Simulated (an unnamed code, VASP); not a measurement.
# TiTe2: results and run times by method

The system is a crystal of composition TiTe2. A run at the HSE06 level (3 atoms, 4×4×4 k mesh) finished in 35 min in VASP, with 8 MPI ranks on an Intel Xeon Platinum 8259CL (Cascade Lake).

Cell: 3 atoms, space group R3m, edges of 7.153 Å, angles of 30.5°, 27.82 Å³ per atom. Single points with forces and stress, run with VASP 6.6.1. Settings: no spin polarisation.
- PBE (plane waves to 520 eV with PAW (Te, Ti_sv); 8×8×8 mesh): 7.2 min with 1 MPI rank on an Intel Xeon Platinum 8124M (Skylake/Cascade Lake); no gap, pressure 1.0 GPa, largest force 0.164 eV/Å
- r²SCAN (plane waves to 520 eV with PAW (Te, Ti_sv); 8×8×8 mesh): 24 min with 1 MPI rank on an Intel Xeon Platinum 8124M (Skylake/Cascade Lake); no gap, pressure 1.1 GPa, largest force 0.005 eV/Å
- HSE06 (plane waves to 450 eV with PAW (Te, Ti_sv); 4×4×4 mesh): 35 min with 8 MPI ranks on an Intel Xeon Platinum 8259CL (Cascade Lake); no gap, pressure −0.3 GPa, largest force 0.297 eV/Å

At the same numerical settings on the same kind of machine, r²SCAN took about 3.3 times as long as PBE. No ratio to PBE is drawn for HSE06, since the runs differ in hardware and settings. The times of r²SCAN and HSE06 include a first step with PBE, which took 5.5 min and 44 s.

Starting cell: 3 atoms, space group R3m, edges of 6.885 Å, angles of 31.3°, 26.02 Å³ per atom. Relaxation of cell and atoms, run with the unnamed code. Settings: plane waves to 500 eV with PAW; an 8×8×8 k mesh; no spin polarisation; r²SCAN+rVV10. Result: relaxed volume 27.81 Å³/atom, no gap.

Each step of the HSE06 run was launched with `mpirun -np 8 vasp_std > vasp.out`.

Times are wall-clock times, each measured once on a host shared with other jobs, which makes it rough. The unnamed code was a development build of December 2026. The 4×4×4 mesh is coarse, and a denser one would cost more. The results hold for the settings shown, and need not be converged.
